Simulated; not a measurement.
# LiZnSiO at 2 levels of theory: results, times and hardware

LiZnSiO (SMILES [Li-]1[Si][O][Zn]1) has 4 atoms, and is taken here with a charge of −1 and with spin multiplicity 3, which need not be its ground state. A run at the r²SCAN-D4/def2-SVPD level (93 basis functions) took 8.4 s, on 1 thread of an Arm Neoverse V1. Every run below took under a minute.

Neighbour distances: Zn–O 2.22 Å, Li–Zn 2.60 Å, Si–O 1.59 Å, Li–Si 2.43 Å. Single points, computed with an electronic-structure code. Settings: unrestricted. Hardware for each run: 1 thread of an Arm Neoverse V1.
- r²SCAN-D4 (def2-SVPD, 93 functions; no search from other starts): 8.4 s; energy −2151.17607 hartree
- HF (STO-3G, 37 functions): 20 s; energy −2124.17025 hartree

No ratio is drawn from the two times, since the runs differ in settings. ⟨S²⟩ of the unrestricted determinant reaches 3.82, against 2.00 for a pure spin state.

The r²SCAN-D4/def2-SVPD run was launched with `dft run input.yaml --threads 1 --pin off --max-ram 2610MiB --events-out events.jsonl --progress --plain --runs-dir runs`.

Each time is the wall time of a single run on a shared host, where other jobs can slow it. The times of the program are those of a development build of December 2026. Unless noted, its times include a search for a lower state from other starts. The results hold for the settings shown, and need not be converged.
